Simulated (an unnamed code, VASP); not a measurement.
# How long does HSE06 take for Mn?

The system is a crystal of composition Mn. A run at the HSE06 level (1 atom, 10×10×10 k mesh) needed 3.2 h in VASP, with 1 MPI rank on an Intel Xeon.

Cell: 1 atom, space group Fm-3m, edges of 2.477 Å, angles of 60°, 10.75 Å³ per atom. Single points, computed with VASP 6.6.1.

| Method | Basis | k mesh | Gap (eV) | Pressure (GPa) | Net moment (μB) | Wall time | Hardware | Notes |
| --- | --- | --- | --- | --- | --- | --- | --- | --- |
| PBE | PAW (Mn_pv), 520 eV | 27×27×27 | none | −0.3 | – | 55 s | 1 MPI rank, Intel Xeon Platinum 8259CL (Cascade Lake) | no spin polarisation |
| r²SCAN | PAW (Mn_pv), 520 eV | 20×20×20 | none | −8.0 | 0.00 | 3.7 min | 1 MPI rank, Intel Xeon 6975P-C (Granite Rapids) | spin-polarised; also populations |
| HSE06 | PAW (Mn_pv), 400 eV | 10×10×10 | none | −12.7 | 0.05 | 3.2 h | 1 MPI rank, Intel Xeon | spin-polarised; also populations |

No ratio to PBE is drawn for r²SCAN or HSE06, since the runs differ in hardware and settings. The times of r²SCAN and HSE06 include a first step with PBE, which took 32 s and 4.9 s.

Starting cell: 1 atom, space group Fm-3m, edges of 2.639 Å, angles of 60°, 13.00 Å³ per atom. Relaxation of cell and atoms, run with the unnamed code. Further output: populations. Settings: plane waves to 500 eV with PAW; a 10×10×10 k mesh; spin-polarised; r²SCAN. Result: relaxed volume 15.20 Å³/atom, no gap, net moment 3.75 μB.

Each step of the HSE06 run was launched with `mpirun -np 1 vasp_std > vasp.out`.

Times are wall-clock times, each measured once on a host shared with other jobs, which makes it rough. Some runs may not have reached the lowest state. Results belong to these settings; their convergence is not shown here.
